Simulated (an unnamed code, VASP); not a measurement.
The cost of calculations on Cd2SnS4

The system is a crystal of composition Cd2SnS4. A relaxation of cell and atoms at the r²SCAN+rVV10 level (7 atoms, 6×6×6 k mesh) needed 2.9 h in VASP, with 1 MPI rank on an AMD EPYC (Zen 5).

Starting cell: 7 atoms, space group I4/mmm, edges of 7.334 Å, angles of 139.8°, 139.8° and 58.1°, 23.22 Å³ per atom. Relaxation of cell and atoms, computed with VASP 6.6.1. Settings: plane waves to 550 eV with PAW (Cd, S, Sn_d); a 6×6×6 k mesh; no spin polarisation. r²SCAN+rVV10 took 2.9 h with 1 MPI rank on an AMD EPYC (Zen 5). Result: relaxed volume 23.38 Å³/atom, no gap.

The time of r²SCAN+rVV10 includes a first relaxation with PBE, which took 34 min.

Starting cell: 7 atoms, space group P1, edges of 7.235, 7.429 and 7.233 Å, angles of 139.3°, 138.8° and 59°, 23.64 Å³ per atom. Relaxation of cell and atoms, run with the unnamed code. Further output: fields on a grid. Settings: plane waves to 420 eV with PAW; a 6×6×6 k mesh; no spin polarisation; PBEsol. Result: relaxed volume 24.25 Å³/atom, gap 0.76 eV.

Each step of the r²SCAN+rVV10 run was launched with:
    mpirun -np 1 vasp_std > vasp.out

Times are wall-clock times, each measured once on a host shared with other jobs, which makes it rough. The unnamed code was a development build of December 2026. Gaps are read on the k mesh, which can miss the band edges. Results belong to these settings; their convergence is not shown here.
